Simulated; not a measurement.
# The cost of calculations on C34H16F6

C34H16F6 has 56 atoms, and is taken here with a charge of −1 and with spin multiplicity 2. A run at the PBE0-D4/def2-SVP level (640 basis functions) took 17 s, on one NVIDIA H100 GPU and 2 threads of an AMD EPYC 7R13 (Zen 3). Every run below took under a minute.

Neighbour distances: C–F 1.35 to 1.36 Å, C–C 1.23 to 1.51 Å, C–H 1.10 Å. Single points, computed with an electronic-structure code. Settings: def2-SVP (640 functions); unrestricted; no search from other starts; density fitting. Each one ran with one NVIDIA H100 GPU and 2 threads of an AMD EPYC 7R13 (Zen 3).

| Method | Energy (hartree) | Wall time | Notes |
| --- | --- | --- | --- |
| PBE-D4 | −1900.71000 | 15 s | started from an earlier run |
| PBE0-D4 | −1900.76806 | 17 s |  |

No ratio is drawn from the two times, since the runs differ in settings. A busy host probably lengthened the runs of PBE-D4 and PBE0-D4.

The PBE0-D4 run was launched with `dft run in.yaml --threads 2 --pin off --events-out ev --progress --plain --max-ram 32768MiB --backend cuda --devices 0, --max-vram 18GiB`.

Times are wall-clock times, each measured once on a shared host, where other jobs can slow it. Other jobs may have used the GPU too. The times of the program are those of a development build of December 2026. The results hold for the settings shown, and need not be converged.
